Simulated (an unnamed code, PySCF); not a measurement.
# The cost of calculations on AlF

AlF has 2 atoms, and is taken here as neutral and with spin multiplicity 1. A run at the CCSDT(Q)/aug-cc-pVDZ level (50 basis functions) needed 6.5 s in the unnamed code, on 1 thread of an Intel Xeon 6975P-C (Granite Rapids).

Neighbour distances: Al–F 1.73 Å. Single points, computed with the unnamed code. Settings: aug-cc-pVDZ (50 functions). Each run used 1 thread of an Intel Xeon 6975P-C (Granite Rapids).

| Method | Energy (hartree) | Correlation energy (hartree) | HOMO–LUMO gap (eV) | Dipole (D) | Wall time | Notes |
| --- | --- | --- | --- | --- | --- | --- |
| BLYP | −342.34942 | – | – | – | 0.36 s |  |
| PBE | −342.11475 | – | 4.13 | – | 0.36 s |  |
| B97M-V | −342.25172 | – | – | – | 1.1 s |  |
| r²SCAN | −342.27087 | – | – | 1.71 | 0.75 s | also forces |
| HF | −341.91343 | – | 9.90 | 1.88 | 0.27 s | scalar-relativistic; also forces |
| B3LYP | −342.36905 | – | – | – | 0.39 s |  |
| PBE0 | −342.13439 | – | 5.80 | 1.87 | 0.51 s | also forces |
| ωB97M-V | −342.31670 | – | 9.31 | 2.04 | 1.4 s | also forces |
| B2PLYP | −342.16848 | – | – | – | 0.66 s | 6 frozen orbitals |
| MP2 | −341.69619 | −0.25856 | – | – | 0.33 s | 6 frozen orbitals; also forces |
| RPA@PBE | −341.82099 | −0.40175 | – | – | 0.79 s | 6 frozen orbitals |
| CCSD(T) | −341.71463 | −0.27699 | – | – | 0.84 s | 6 frozen orbitals; also forces |
| BCCD(T) | −341.71486 | −0.27723 | – | – | 0.54 s | 6 frozen orbitals |
| CCSDT(Q) | −341.71552 | −0.27788 | – | – | 6.5 s | 6 frozen orbitals |

On like hardware and at like settings, CCSDT(Q) took about 6.2 times as long as B97M-V. No ratio to B97M-V is drawn for the other higher levels, because of different settings or a very short run. CCSDT(Q) lies 0.89 millihartree below CCSD(T).

Another geometry was used too. Neighbour distances: Al–F 1.66 Å. NMR calculations, run with PySCF 2.14.0 (with in-house routines). Settings: pcSseg-2 (79 functions); density fitting. Each run used 1 thread of an Arm Neoverse V1.

| Method | HOMO–LUMO gap (eV) |
| --- | --- |
| KT3 | 4.18 |
| B97-2 | 5.55 |

The CCSDT(Q)/aug-cc-pVDZ run was launched with `dft run in.yaml --threads 1 --pin off --events-out ev --progress --plain --max-ram 2393MiB`.

Times are wall-clock times, each measured once on a shared host, where other jobs can slow it. The times of the unnamed code are those of a development build of December 2026. Unless noted, its times include a search for a lower state from other starts. Results belong to these settings; their convergence is not shown here.
